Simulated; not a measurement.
# How long does HSE06 take for Na32TeF31?

The system is a supercell of composition Na32TeF31 with a charge of −1 per cell. A relaxation of the atoms at the HSE06 level (64 atoms, 1×1×1 shifted k mesh) finished in 12 s, on one NVIDIA GB200 GPU and 8 threads of an Arm Neoverse V2.

Starting cell: 64 atoms, edges of 9.260 Å, angles of 90°, 12.41 Å³ per atom. Relaxation of the atoms, run with an electronic-structure code. Further output: populations and analysis of states. Settings: plane waves to 420 eV with PAW; a 1×1×1 shifted k mesh; no spin polarisation; symmetry off. HSE06 took 12 s on one NVIDIA GB200 GPU and 8 threads of an Arm Neoverse V2. Result: gap 4.42 eV.

Starting cell: 64 atoms, edges of 9.260 Å, angles of 90°, 12.41 Å³ per atom. Its atoms' positions may differ from those above. Relaxation of the atoms, computed with an electronic-structure code. Further output: populations. Settings: plane waves to 420 eV with PAW; a 1×1×1 shifted k mesh; no spin polarisation; symmetry off. PBEsol took 3.7 s on one NVIDIA GB200 GPU and 8 threads of an Arm Neoverse V2. Result: gap 3.15 eV.

The HSE06 run was launched with `dft run in.yaml --threads 8 --pin off --max-ram 118750MiB --runs-dir r --events-out ev --progress --plain --backend cuda --devices 0, --max-vram 170GiB`.

Times are wall-clock times, each measured once on a shared host, where other jobs can slow it. Other jobs may have used the GPU too. The times of the program are those of a development build of December 2026. Gaps lie between the cell's highest filled and lowest empty level on the k mesh. The results hold for the settings shown, and need not be converged.
